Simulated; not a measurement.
# IrO2: results and run times by method

IrO2 has 3 atoms, and is taken here as neutral and with spin multiplicity 2. A run at the RPA@PBE/def2-TZVP level (102 basis functions) took 1.5 s, on 4 threads of an Arm Neoverse V2, building on an earlier run. Every run below took under ten seconds.

Neighbour distances: Ir–O 1.68 Å. Single points, run with an electronic-structure code. Settings: def2-TZVP (102 functions); unrestricted; core potential; started from an earlier run. Hardware for each run: 4 threads of an Arm Neoverse V2.

| Method | Energy (hartree) | Correlation energy (hartree) | Wall time | Notes |
| --- | --- | --- | --- | --- |
| PBE-D4 | −254.73808 | – | 0.95 s | no search from other starts |
| revPBE-D4 | −254.88505 | – | 0.95 s | no search from other starts |
| r²SCAN-D4 | −254.79763 | – | 2.3 s | no search from other starts |
| HF | −253.14492 | – | 1.7 s | no search from other starts |
| HSE06-D4 | −254.62917 | – | 1.2 s | no search from other starts |
| PBE0-D4 | −254.63512 | – | 2.6 s |  |
| r²SCANh-D4 | −254.74710 | – | 2.4 s | no search from other starts |
| MP2 | −254.04533 | −0.90041 | 1.5 s | 2 frozen orbitals; no search from other starts |
| RPA@PBE | −254.41187 | −1.34633 | 1.5 s | 2 frozen orbitals; no search from other starts |

No ratio to PBE-D4 is drawn for the higher levels, because of different settings or a start from an earlier run. ⟨S²⟩ of the unrestricted determinant reaches 1.61, against 0.75 for a pure spin state.

The RPA@PBE run was launched with `dft run in.yaml --threads 4 --pin off --events-out ev --progress --plain --max-ram 3916MiB`.

Times are wall-clock times, each measured once on a host shared with other jobs, which makes it rough. The program was a development build of December 2026, and later builds may differ in speed. Unless noted, its times include a search for a lower state from other starts. Results belong to these settings; their convergence is not shown here.
